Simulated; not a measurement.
# The cost of calculations on C4H9ClGaN

C4H9ClGaN (SMILES CCCC#[N+][GaH2-][Cl]) has 16 atoms, and is taken here as neutral and with spin multiplicity 1. A run at the CCSD(T)/def2-SVP level (165 basis functions) finished in 60 s, on 4 threads of an Arm Neoverse V1.

Neighbour distances include: Ga–Cl 2.22 Å, Ga–N 2.12 Å, C–N 1.15 Å, C–C 1.45 to 1.54 Å. Single points, run with an electronic-structure code. Hardware for each run: 4 threads of an Arm Neoverse V1.
- MP2 (def2-TZVPP, 371 functions; 19 frozen orbitals): 13 s; energy −2595.35947 hartree, correlation energy −1.29087 hartree
- CCSD(T) (def2-SVP, 165 functions; 19 frozen orbitals): 60 s; energy −2594.58732 hartree, correlation energy −1.15898 hartree

No ratio is drawn from the two times, since the runs differ in settings.

Another geometry was used too. Neighbour distances include: Ga–Cl 2.09 Å, Ga–N 2.08 Å, C–N 1.15 Å, C–C 1.43 to 1.54 Å. Single point, computed with an electronic-structure code. Settings: def2-SVP (165 functions); no search from other starts. r²SCAN-D4 took 2.2 s on 4 threads of an Arm Neoverse V1. Result: energy −2596.98140 hartree.

The CCSD(T)/def2-SVP run was launched with `dft run input.yaml --threads 4 --pin off --max-ram 7830MiB --events-out events.jsonl --progress --plain --runs-dir runs`.

Each time is the wall time of a single run on a shared host, where other jobs can slow it. The program was a development build of December 2026, and later builds may differ in speed. Unless noted, its times include a search for a lower state from other starts. Results belong to these settings; their convergence is not shown here.
